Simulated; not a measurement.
CH4Se2: results and run times by method

CH4Se2 (SMILES C[SeH]=[Se]) has 7 atoms, and is taken here as neutral and with spin multiplicity 1. A run at the r²SCAN-D4/def2-SVP level (98 basis functions) needed 1.9 s, on 2 threads of an Arm Neoverse V1.

Neighbour distances: Se–Se 2.18 Å, C–Se 1.98 Å, Se–H 1.51 Å, C–H 1.09 Å. Single points, computed with an electronic-structure code. Hardware for each run: 2 threads of an Arm Neoverse V1.

Method     Basis                    Energy (hartree)  Wall time  Notes
r²SCAN-D4  def2-SVP (98 functions)  −4842.93873       1.9 s      no search from other starts
HF         STO-3G (45 functions)    −4786.76603       0.24 s

No ratio is drawn from the two times, since the runs differ in settings.

The r²SCAN-D4/def2-SVP run was launched with:
    dft run input.yaml --threads 2 --pin off --max-ram 4350MiB --events-out events.jsonl --progress --plain --runs-dir runs

Each time is the wall time of a single run on a shared host, where other jobs can slow it. The program was a development build of December 2026, and later builds may differ in speed. Unless noted, its times include a search for a lower state from other starts. The results hold for the settings shown, and need not be converged.
